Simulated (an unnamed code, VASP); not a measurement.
Si6H2O2 at 3 levels of theory: results, times and hardware

The system is a slab of composition Si6H2O2. A run at the HSE06 level (10 atoms, 4×4×1 k mesh) needed 14 min in VASP, with 1 MPI rank on an AMD EPYC (Zen 5).

Cell: 10 atoms, edges of 3.842, 3.842 and 22.557 Å, angles of 90°, 90° and 120°. Single points with forces and stress, computed with VASP 6.6.1. Settings: no spin polarisation.

Method  Basis                   k mesh  Gap (eV)  Largest force (eV/Å)  Wall time  Hardware                      Notes
PBEsol  PAW (H, O, Si), 520 eV  6×6×1   0.67      0.143                 5.6 min    1 MPI rank, Intel Xeon        also fields on a grid
r²SCAN  PAW (H, O, Si), 580 eV  4×4×1   1.00      0.382                 9.1 min    1 MPI rank, Intel Xeon
HSE06   PAW (H, O, Si), 520 eV  4×4×1   1.46      0.524                 14 min     1 MPI rank, AMD EPYC (Zen 5)  PRECFOCK = Fast

No ratio to PBEsol is drawn for r²SCAN or HSE06, since the runs differ in hardware or settings. The times of r²SCAN and HSE06 include a first step with PBE, which took 2.9 min and 1.9 min.

Another structure of this composition, at the start: 10 atoms, edges of 3.849, 3.849 and 25.152 Å, angles of 90°, 90° and 120°. Relaxation of the atoms, run with the unnamed code. Further output: fields on a grid. Settings: plane waves to 500 eV with PAW (an earlier set); a 9×9×1 k mesh; no spin polarisation; r²SCAN. Result: gap 1.01 eV.

Each step of the HSE06 run was launched with:
    mpirun -np 1 vasp_std > vasp.out

Each time is the wall time of a single run on a host shared with other jobs, which makes it rough. Gaps lie between the cell's highest filled and lowest empty level on the k mesh. The results hold for the settings shown, and need not be converged.
